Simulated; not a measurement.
# What LDA and r²SCAN cost for Li3Au

The system is a crystal of composition Li3Au. A relaxation of cell and atoms at the r²SCAN level (4 atoms, 14×14×14 k mesh) needed 3.1 min, on 1 thread of an Arm Neoverse V1.

Starting cell: 4 atoms, space group Fm-3m, edges of 4.455 Å, angles of 120°, 120° and 89.9°, 15.63 Å³ per atom. Relaxations of cell and atoms, run with an electronic-structure code. Settings: a 14×14×14 k mesh; no spin polarisation. Hardware for each run: 1 thread of an Arm Neoverse V1.
- LDA (plane waves to 420 eV with PAW): 70 s; relaxed volume 14.19 Å³/atom, no gap
- PBEsol (plane waves to 420 eV with PAW; also fields on a grid): 72 s; relaxed volume 15.04 Å³/atom, no gap
- r²SCAN (plane waves to 500 eV with PAW; also fields on a grid): 3.1 min; relaxed volume 15.32 Å³/atom, no gap

No ratio to LDA is drawn for r²SCAN, since the runs differ in settings.

The r²SCAN run was launched with `dft run input.yaml --threads 1 --pin off --max-ram 3072MiB --backend cpu --events-out ev --progress --plain --runs-dir out`.

Each time is the wall time of a single run on a host shared with other jobs, which makes it rough. The program was a development build of December 2026, and later builds may differ in speed. Results belong to these settings; their convergence is not shown here.
